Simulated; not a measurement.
# The cost of calculations on IrCo3

The system is a crystal of composition IrCo3. A relaxation of cell and atoms at the r²SCAN level (8 atoms, 4×4×4 k mesh) needed 2.0 min, on 1 thread of a virtual AMD Turin (Zen 5).

Starting cell: 8 atoms, space group Pm-3n, edges of 4.542 Å, angles of 90°, 11.71 Å³ per atom. Relaxations of cell and atoms, computed with an electronic-structure code. Further output: populations. Settings: a 4×4×4 k mesh; spin-polarised.

| Method | Basis | Relaxed volume (Å³/atom) | Gap (eV) | Net moment (μB) | Wall time | Hardware |
| --- | --- | --- | --- | --- | --- | --- |
| PBE | PAW, 420 eV | 12.27 | none | 11.90 | 65 s | 1 thread, Arm Neoverse V1 |
| r²SCAN | PAW, 500 eV | 12.13 | none | 13.42 | 2.0 min | 1 thread, virtual AMD Turin (Zen 5) |

No ratio is drawn from the two times, since the runs differ in hardware and settings.

The r²SCAN run was launched with `dft run input.yaml --threads 1 --pin off --max-ram 3072MiB --backend cpu --events-out ev --progress --plain --runs-dir out`.

Times are wall-clock times, each measured once on a shared host, where other jobs can slow it. The times of the program are those of a development build of December 2026. Some runs may not have reached the lowest state. The results hold for the settings shown, and need not be converged.
